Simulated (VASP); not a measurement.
# LiCl: results and run times by method

The system is a crystal of composition LiCl. A run at the r²SCAN level (8 atoms, 4×4×6 k mesh) finished in 9.7 min in VASP, with 1 MPI rank on an Intel Xeon Platinum 8259CL (Cascade Lake). Every run below took under ten minutes.

Cell: 8 atoms, space group P4_12_12, edges of 6.788, 6.788 and 3.602 Å, angles of 90°, 20.75 Å³ per atom. Single points with forces and stress, run with VASP 6.6.1. Settings: plane waves to 520 eV with PAW (Cl, Li_sv); a 4×4×6 k mesh; no spin polarisation.
- LDA: 46 s with 1 MPI rank on an Intel Xeon 6975P-C (Granite Rapids); gap 5.28 eV, largest force 0.041 eV/Å
- PBE: 47 s with 1 MPI rank on an Intel Xeon 6975P-C (Granite Rapids); gap 5.67 eV, largest force 0.008 eV/Å
- r²SCAN: 9.7 min with 1 MPI rank on an Intel Xeon Platinum 8259CL (Cascade Lake); gap 6.33 eV, largest force 0.034 eV/Å

No ratio to PBE is drawn for r²SCAN, since the runs differ in hardware and settings. The gap is 0.66 eV wider with r²SCAN than with PBE. The time of r²SCAN includes a first step with PBE, which took 2.0 min.

Each step of the r²SCAN run was launched with `mpirun -np 1 vasp_std > vasp.out`.

Times are wall-clock times, each measured once on a shared host, where other jobs can slow it. Gaps are read on the k mesh, which can miss the band edges. Results belong to these settings; their convergence is not shown here.
